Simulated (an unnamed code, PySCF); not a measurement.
# How long does PBE0 take for C3H10NPSi?

C3H10NPSi (SMILES CP1(=N[SiH3])CC1) has 16 atoms, and is taken here as neutral and with spin multiplicity 1. A TDDFT calculation at the PBE0/def2-SVPD level (208 basis functions) took 25 s in PySCF, on 1 thread of an Arm Neoverse V2.

Neighbour distances include: P–N 1.56 Å, C–P 1.80 to 1.84 Å, Si–N 1.72 Å, C–C 1.56 Å. Single points, computed with the unnamed code. Each one ran with 4 threads of an Arm Neoverse V2.

| Method | Basis | Energy (hartree) | Notes |
| --- | --- | --- | --- |
| r²SCAN-D4 | def2-SVP (142 functions) | −805.41645 | no search from other starts |
| HF | STO-3G (48 functions) | −794.15654 |  |

Another geometry was used too. Neighbour distances include: P–N 1.56 Å, C–P 1.82 Å, Si–N 1.72 Å, C–C 1.56 Å. TDDFT calculation with polarisability, run with PySCF 2.14.0 (with in-house routines). Settings: def2-SVPD (208 functions); density fitting. PBE0 (6 singlets and 2 triplets) took 25 s on 1 thread of an Arm Neoverse V2. Result: lowest singlet excitation 5.44 eV, HOMO–LUMO gap 6.68 eV.

The r²SCAN-D4/def2-SVP run was launched with `dft run input.yaml --threads 4 --pin off --max-ram 7830MiB --events-out events.jsonl --progress --plain --runs-dir runs`.

Each time is the wall time of a single run on a host shared with other jobs, which makes it rough. The results hold for the settings shown, and need not be converged.
